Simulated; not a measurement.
# How long does full CI take for LiGa?

LiGa has 2 atoms, and is taken here with a charge of −1 and with spin multiplicity 4, which need not be its ground state. A run at the full CI/aug-cc-pVDZ level (59 basis functions) needed 4.2 min, on 1 thread of an Arm Neoverse V2.

Neighbour distances: Li–Ga 2.81 Å. Single points, run with an electronic-structure code. Settings: aug-cc-pVDZ (59 functions). Each one ran with 1 thread of an Arm Neoverse V2.

| Method | Energy (hartree) | Correlation energy (hartree) | Wall time | Notes |
| --- | --- | --- | --- | --- |
| PBE | −1932.00176 | – | 15 s | unrestricted |
| r²SCAN | −1932.29509 | – | 36 s | unrestricted |
| HF | −1930.65397 | – | 6.5 s | unrestricted |
| B3LYP | −1932.36936 | – | 29 s | unrestricted |
| PBE0 | −1932.04043 | – | 25 s | unrestricted |
| ωB97M-V | −1932.18993 | – | 28 s | unrestricted |
| PBE-QIDH | −1931.62853 | – | 23 s | 15 frozen orbitals; unrestricted |
| RPA@PBE | −1930.75949 | −0.13740 | 21 s | 15 frozen orbitals; unrestricted |
| CCSD(T) | −1930.73587 | −0.08189 | 13 s | 9 frozen orbitals; unrestricted |
| full CI | −1930.71718 | – | 4.2 min | 15 frozen orbitals; restricted open-shell |

No ratio to PBE is drawn for the higher levels, because of different settings or searches for a lower state. The highest filled level lies above zero in at least one run, where the extra charge is then held only by the finite basis.

The full CI run was launched with `dft run in.yaml --threads 1 --pin off --events-out ev --progress --plain --max-ram 2393MiB`.

Times are wall-clock times, each measured once on a shared host, where other jobs can slow it. The program was a development build of December 2026, and later builds may differ in speed. Unless noted, its times include a search for a lower state from other starts. Results belong to these settings; their convergence is not shown here.
